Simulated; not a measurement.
# C2H5AuO at 2 levels of theory: results, times and hardware

C2H5AuO has 9 atoms, and is taken here as neutral and with spin multiplicity 3, which need not be its ground state. A run at the PBE0/def2-TZVPD level (202 basis functions) needed 34 s, on 2 threads of an Intel Xeon at 2.5 GHz (Skylake/Cascade Lake). Every run below took under a minute.

Neighbour distances include: Au–O 2.22 Å, C–O 1.22 Å, C–C 1.48 Å, Au–H 1.55 Å. Single point, run with an electronic-structure code. Settings: def2-TZVPD (202 functions); unrestricted; core potential. PBE0 took 34 s on 2 threads of an Intel Xeon at 2.5 GHz (Skylake/Cascade Lake). Result: energy −289.91241 hartree.

Another geometry was used too. Neighbour distances include: Au–O 2.18 Å, C–O 1.21 Å, C–C 1.48 Å, Au–H 1.44 Å. Single point, computed with an electronic-structure code. Settings: def2-SVP (99 functions); unrestricted; no search from other starts; core potential. r²SCAN-D4 took 6.6 s on 2 threads of an Intel Xeon at 2.5 GHz (Skylake/Cascade Lake). Result: energy −289.88629 hartree.

The PBE0/def2-TZVPD run was launched with `dft run input.yaml --threads 2 --pin off --max-ram 4350MiB --events-out events.jsonl --progress --plain --runs-dir runs`.

Times are wall-clock times, each measured once on a host shared with other jobs, which makes it rough. The program was a development build of December 2026, and later builds may differ in speed. Unless noted, its times include a search for a lower state from other starts. The results hold for the settings shown, and need not be converged.
